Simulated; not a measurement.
# What r²SCAN and CCSD(T) cost for COSe

COSe (SMILES [C-]1=[O+][Se]1) has 3 atoms, and is taken here as neutral and with spin multiplicity 1. A run at the CCSD(T)/def2-TZVPP level (110 basis functions) finished in 16 s, on 1 thread of an Arm Neoverse N1. Every run below took under a minute.

Neighbour distances: Se–O 2.01 Å, C–Se 1.91 Å, C–O 1.21 Å. Single points, computed with an electronic-structure code. Hardware for each run: 1 thread of an AMD EPYC (Zen 3).

| Method | Basis | Energy (hartree) | Wall time | Notes |
| --- | --- | --- | --- | --- |
| r²SCAN-D4 | def2-SVP (60 functions) | −2514.31758 | 2.9 s | no search from other starts |
| HF | STO-3G (28 functions) | −2484.66425 | 0.72 s |  |

No ratio is drawn from the two times, since the runs differ in settings.

Another geometry was used too. Neighbour distances: Se–O 2.11 Å, C–Se 2.04 Å, C–O 1.19 Å. Single point, run with an electronic-structure code. Settings: def2-TZVPP (110 functions). CCSD(T) (11 frozen orbitals) took 16 s on 1 thread of an Arm Neoverse N1. Result: energy −2513.17681 hartree, correlation energy −0.66886 hartree.

The CCSD(T)/def2-TZVPP run was launched with `dft run input.yaml --threads 1 --pin off --max-ram 2610MiB --events-out events.jsonl --progress --plain --runs-dir runs`.

Each time is the wall time of a single run on a host shared with other jobs, which makes it rough. The program was a development build of December 2026, and later builds may differ in speed. Unless noted, its times include a search for a lower state from other starts. Results belong to these settings; their convergence is not shown here.
